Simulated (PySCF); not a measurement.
# How long does r²SCAN take for PrH2OF3?

PrH2OF3 has 7 atoms, and is taken here as neutral and with spin multiplicity 1. A run at the r²SCAN level (99 basis functions) took 7.1 s in PySCF, on 2 threads of an Arm Neoverse V1, building on an earlier run. Every run below took under ten seconds.

Neighbour distances: Pr–F 2.11 Å, Pr–O 2.55 Å, O–H 0.97 Å. Single points with forces, computed with PySCF 2.14.0. Settings: Pr lcecp-1-SVP with ECP48, F def2-SVP, O def2-SVP, H def2-SVP (99 functions); density fitting; 2 f electrons in the core, outside the multiplicity; started from an earlier run. Hardware for each run: 2 threads of an Arm Neoverse V1.
- BP86: 5.7 s; energy −408.87863 hartree, HOMO–LUMO gap 5.59 eV, dipole 6.67 D
- r²SCAN: 7.1 s; energy −408.66697 hartree, HOMO–LUMO gap 6.48 eV, dipole 6.79 D

No cost ratio is given, because of a start from an earlier run.

The r²SCAN run was launched with `OMP_NUM_THREADS=2 python run.py`.

Each time is the wall time of a single run on a shared host, where other jobs can slow it. Results belong to these settings; their convergence is not shown here.
